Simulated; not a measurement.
The cost of calculations on GaPN

GaPN has 3 atoms, and is taken here with a charge of +1 and with spin multiplicity 3, which need not be its ground state. A run at the CCSDT(Q)/cc-pVDZ level (59 basis functions) took 86 s, on 1 thread of an Arm Neoverse V2. Every run below took under five minutes.

Neighbour distances: Ga–P 2.42 Å, Ga–N 1.83 Å, P–N 1.71 Å. Single points, computed with an electronic-structure code.

Method    Basis                    Energy (hartree)  Correlation energy (hartree)  Wall time  Hardware                                            Notes
PBE       cc-pVDZ (59 functions)   −2320.05786       –                             4.7 s      1 thread, Arm Neoverse V2                           unrestricted
r²SCAN    cc-pVDZ (59 functions)   −2320.49149       –                             15 s       1 thread, Arm Neoverse V2                           unrestricted
HF        cc-pVDZ (59 functions)   −2318.07996       –                             8.0 s      1 thread, Arm Neoverse V2                           unrestricted
B3LYP     cc-pVDZ (59 functions)   −2320.62264       –                             7.0 s      1 thread, Arm Neoverse V2                           unrestricted
PBE0      cc-pVDZ (59 functions)   −2320.11377       –                             8.0 s      1 thread, Arm Neoverse V2                           unrestricted
ωB97M-V   cc-pVDZ (59 functions)   −2320.42546       –                             16 s       1 thread, Arm Neoverse V2                           unrestricted
B2PLYP    cc-pVDZ (59 functions)   −2319.97251       –                             11 s       1 thread, Arm Neoverse V2                           20 frozen orbitals; unrestricted
MP2       6-31G (51 functions)     −2317.89172       −0.21930                      0.63 s     1 thread, Arm Neoverse V2                           20 frozen orbitals; restricted open-shell; no search from other starts
RPA@PBE   cc-pVDZ (59 functions)   −2318.51722       −0.48582                      8.5 s      1 thread, Arm Neoverse V2                           20 frozen orbitals; unrestricted
CCSD(T)   cc-pVDZ (59 functions)   −2318.40125       −0.32586                      34 s       1 thread, Arm Neoverse V2                           20 frozen orbitals; unrestricted
CCSD(T)   cc-pVTZ (107 functions)  −2318.57263       −0.40772                      19 s       1 × NVIDIA H100 + 2 threads, AMD EPYC 7R13 (Zen 3)  20 frozen orbitals; restricted open-shell; also forces
CCSDT(Q)  cc-pVDZ (59 functions)   −2318.40595       −0.33055                      86 s       1 thread, Arm Neoverse V2                           20 frozen orbitals; unrestricted

No ratio to PBE/cc-pVDZ is drawn for the higher levels, because of different hardware or settings or searches for a lower state. Some correlated runs don't start from the lowest Hartree–Fock determinant. ⟨S²⟩ of the unrestricted determinant reaches 2.46, against 2.00 for a pure spin state. CCSDT(Q)/cc-pVDZ lies 4.70 millihartree below CCSD(T)/cc-pVDZ. The T1 diagnostic reaches 0.084, so coupled cluster is less dependable here than usual. A busy host probably lengthened the run of CCSD(T)/cc-pVTZ.

The CCSDT(Q)/cc-pVDZ run was launched with:
    dft run in.yaml --threads 1 --pin off --events-out ev --progress --plain --max-ram 2393MiB

Each time is the wall time of a single run on a host shared with other jobs, which makes it rough. Other jobs may have used the GPU too. The program was a development build of December 2026, and later builds may differ in speed. Unless noted, its times include a search for a lower state from other starts. Results belong to these settings; their convergence is not shown here.
